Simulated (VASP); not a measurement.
# SnC2N2S2: results and run times by method

The system is a periodic cell of composition SnC2N2S2. A run at the r²SCAN level (14 atoms, 2×3×1 k mesh) needed 4.7 min in VASP, with 1 MPI rank on an AMD EPYC (Zen 5). Every run below took under five minutes.

Cell: 14 atoms, space group P-1, edges of 5.665, 4.924 and 10.242 Å, angles of 83.1°, 79.4° and 93.3°, 19.85 Å³ per atom. Single points with forces and stress, computed with VASP 6.6.1. Settings: a 2×3×1 k mesh; no spin polarisation. Each one ran with 1 MPI rank on an AMD EPYC (Zen 5).
- PBE (plane waves to 600 eV with PAW (C, N, S, Sn_d)): 75 s; gap 2.53 eV, pressure 4.3 GPa, largest force 4.981 eV/Å
- r²SCAN (plane waves to 660 eV with PAW (C, N, S, Sn_d)): 4.7 min; gap 2.80 eV, pressure 2.1 GPa, largest force 4.528 eV/Å

No cost ratio is given, since the runs differ in settings. The forces show that the atoms are well away from equilibrium. The time of r²SCAN includes a first step with PBE, which took 82 s.

Each step of the r²SCAN run was launched with `mpirun -np 1 vasp_std > vasp.out`.

Each time is the wall time of a single run on a host shared with other jobs, which makes it rough. Gaps are read on the k mesh, which can miss the band edges. The results hold for the settings shown, and need not be converged.
